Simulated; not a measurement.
# What PBE and MP2 cost for Pb3S8

Pb3S8 has 11 atoms, and is taken here as neutral and with spin multiplicity 3, which need not be its ground state. A run at the MP2/def2-SVP level (222 basis functions) finished in 53 s, on 4 threads of an Intel Xeon at 2.5 GHz, building on an earlier run. Every run below took under five minutes.

Neighbour distances: Pb–S 2.61 to 2.99 Å, S–S 1.97 to 2.15 Å. Single points, run with an electronic-structure code. Settings: def2-SVP (222 functions); unrestricted; no search from other starts; core potential; started from an earlier run. Each one ran with 4 threads of an Intel Xeon at 2.5 GHz.
- PBE-D4: 19 s; energy −3762.25219 hartree
- B97M-V: 79 s; energy −3762.64081 hartree
- r²SCAN-D4: 59 s; energy −3763.54177 hartree
- HF: 43 s; energy −3754.94628 hartree
- PBE0-D4: 38 s; energy −3762.37705 hartree
- MP2 (52 frozen orbitals): 53 s; energy −3756.24125 hartree, correlation energy −1.29497 hartree

No ratio to PBE-D4 is drawn for the higher levels, because of a start from an earlier run.

The MP2 run was launched with `dft run in.yaml --threads 4 --pin off --events-out ev --progress --plain --max-ram 6963MiB`.

Times are wall-clock times, each measured once on a shared host, where other jobs can slow it. The program was a development build of December 2026, and later builds may differ in speed. The results hold for the settings shown, and need not be converged.
